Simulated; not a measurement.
# BH2ClF2: results and run times by method

BH2ClF2 has 6 atoms, and is taken here as neutral and with spin multiplicity 1. A geometry optimisation at the B3LYP-D4/cc-pVDZ level (70 basis functions) needed 85 s, on 1 thread of an Arm Neoverse V1. Every run below took under five minutes.

Neighbour distances at the start: B–Cl 1.76 Å, B–F 1.32 Å, F–H 0.93 Å, B–H 1.20 Å. No bond of normal length joins BHClF and HF, which come within 1.86 Å. Geometry optimisation, computed with an electronic-structure code. Settings: cc-pVDZ (70 functions). B3LYP-D4 took 85 s on 1 thread of an Arm Neoverse V1. Result: energy −686.05992 hartree, dipole 1.42 D.

Neighbour distances at the start: B–Cl 1.83 Å, B–F 1.31 Å, F–H 0.93 Å, B–H 1.19 Å. No bond of normal length joins BHClF and HF, which come within 2.51 Å. Geometry optimisation, run with an electronic-structure code. Settings: 6-31G* (68 functions). r²SCAN took 29 s on 1 thread of an Arm Neoverse V1. Result: energy −685.86239 hartree, dipole 1.53 D.

The B3LYP-D4/cc-pVDZ run was launched with `dft run input.yaml --threads 1 --pin off --max-ram 2048MiB --backend cpu --events-out ev --progress --plain --runs-dir out`.

Times are wall-clock times, each measured once on a host shared with other jobs, which makes it rough. The times of the program are those of a development build of December 2026. Unless noted, its times include a search for a lower state from other starts. Results belong to these settings; their convergence is not shown here.
